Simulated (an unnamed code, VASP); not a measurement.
# NaPbAs at 3 levels of theory: results, times and hardware

The system is a crystal of composition NaPbAs. A run at the r²SCAN0 level (6 atoms, 6×6×4 k mesh) finished in 3.2 min in the unnamed code, on 2 threads of an Intel Xeon 6975P-C (Granite Rapids).

Starting cell: 6 atoms, space group P6_3/mmc, edges of 4.339, 4.339 and 10.163 Å, angles of 90°, 90° and 120°, 27.61 Å³ per atom. Relaxation of cell and atoms, run with the unnamed code. Further output: DOS, Bader charges, populations and fields on a grid. Settings: plane waves to 420 eV with PAW; a 9×9×4 k mesh; no spin polarisation; started from an earlier run. PBE took 2.6 min on 2 threads of an Arm Neoverse V2. Result: relaxed volume 26.25 Å³/atom, no gap.

Another cell: 6 atoms, space group P6_3/mmc, edges of 4.342, 4.342 and 10.170 Å, angles of 90°, 90° and 120°, 27.67 Å³ per atom. Single point with forces, stress, DOS, Bader charges, populations and fields on a grid, run with the unnamed code. Settings: plane waves to 500 eV with PAW; a 6×6×4 k mesh; no spin polarisation. r²SCAN0 took 3.2 min on 2 threads of an Intel Xeon 6975P-C (Granite Rapids). Result: no gap, pressure 11.9 GPa.

The cell is the same as just above. Single point with forces and stress, run with VASP 6.6.1. Settings: plane waves to 550 eV with PAW (As, Na_pv, Pb_d); a 7×7×3 k mesh; no spin polarisation. r²SCAN result: no gap, pressure 11.8 GPa.

The r²SCAN0 run was launched with `dft run input.yaml --threads 2 --pin off --max-ram 5632MiB --backend cpu --events-out ev --progress --plain --runs-dir out`.

Each time is the wall time of a single run on a shared host, where other jobs can slow it. The unnamed code was a development build of December 2026, and later builds may differ in speed. The results hold for the settings shown, and need not be converged.
